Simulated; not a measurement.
# Au4Se: results and run times by method

Au4Se has 5 atoms, and is taken here with a charge of +1 and with spin multiplicity 2. A run at the MP2/def2-SVPD level (181 basis functions) finished in 7.5 s, on 4 threads of an Intel Xeon Platinum 8488C (Sapphire Rapids). Every run below took under a minute.

Neighbour distances: Au–Au 2.67 to 3.33 Å, Au–Se 2.42 to 2.43 Å. Single points, computed with an electronic-structure code. Settings: unrestricted; no search from other starts; core potential. Hardware for each run: 4 threads of an Intel Xeon Platinum 8488C (Sapphire Rapids).

| Method | Basis | Energy (hartree) | Correlation energy (hartree) | Wall time | Notes |
| --- | --- | --- | --- | --- | --- |
| HSE06 | def2-TZVP (208 functions) | −2944.03752 | – | 12 s | also forces |
| MP2 | def2-SVPD (181 functions) | −2940.29523 | −1.73960 | 7.5 s | no frozen orbitals |

No ratio is drawn from the two times, since the runs differ in settings.

The MP2/def2-SVPD run was launched with `dft run in.yaml --threads 4 --pin off --events-out ev --progress --plain --max-ram 4787MiB`.

Each time is the wall time of a single run on a shared host, where other jobs can slow it. The program was a development build of December 2026, and later builds may differ in speed. The results hold for the settings shown, and need not be converged.
